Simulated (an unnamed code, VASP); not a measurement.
# Si24O47Cl at 5 levels of theory: results, times and hardware

The system is a supercell of composition Si24O47Cl with a charge of −1 per cell. A run at the HSE06 level (72 atoms, 1×1×1 shifted k mesh) finished in 30 s in the unnamed code, on one NVIDIA H100 GPU and 4 threads of an AMD EPYC 7R13 (Zen 3).

Cell: 72 atoms, edges of 9.902, 9.902 and 10.886 Å, angles of 90°, 90° and 120°, 12.84 Å³ per atom. Single points with forces, populations and analysis of states, computed with the unnamed code. Settings: a 1×1×1 shifted k mesh; no spin polarisation; symmetry off. Hardware for each run: one NVIDIA H100 GPU and 4 threads of an AMD EPYC 7R13 (Zen 3).

| Method | Basis | Gap (eV) | Largest force (eV/Å) | Wall time |
| --- | --- | --- | --- | --- |
| LDA | PAW, 420 eV | 4.91 | 0.306 | 2.8 s |
| PBE | PAW, 420 eV | 5.09 | 0.135 | 2.6 s |
| r²SCAN | PAW, 500 eV | 5.63 | 0.297 | 9.8 s |
| HSE06 | PAW, 420 eV | 6.62 | 0.397 | 30 s |
| PBE0 | PAW, 420 eV | 7.39 | 0.406 | 21 s |

No ratio to PBE is drawn for r²SCAN, HSE06 or PBE0, because of different settings or a GPU on a shared host. From PBE to HSE06 the gap goes from 5.09 to 6.62 eV.

Another structure of this composition: 72 atoms, edges of 10.042, 10.042 and 11.019 Å, angles of 90°, 90° and 120°, 13.36 Å³ per atom. Single points with forces and stress, run with VASP 6.6.1. Settings: a 1×1×1 k mesh; no spin polarisation.

| Method | Basis | Largest force (eV/Å) | Hardware | Notes |
| --- | --- | --- | --- | --- |
| PBE | PAW (Cl, O, Si), 520 eV | 0.046 | 1 MPI rank, AMD EPYC (Zen 5) | also fields on a grid |
| r²SCAN | PAW (Cl, O, Si), 580 eV | 0.395 | 1 MPI rank, AMD EPYC (Zen 5) | also fields on a grid |
| HSE06 | PAW (Cl, O, Si), 520 eV | 0.511 | 1 × NVIDIA H100 + 4 MPI ranks, AMD EPYC 7R13 (Zen 3) | PRECFOCK = Fast |

The HSE06 (unnamed code) run was launched with `dft run in.yaml --threads 4 --pin off --max-ram 61750MiB --runs-dir r --events-out ev --progress --plain --backend cuda --devices 0, --max-vram 37GiB`.

Times are wall-clock times, each measured once on a shared host, where other jobs can slow it. Other jobs may have used the GPU too. The times of the unnamed code are those of a development build of December 2026. Gaps lie between the cell's highest filled and lowest empty level on the k mesh. The 1×1×1 mesh is coarse, and a denser one would cost more. The results hold for the settings shown, and need not be converged.
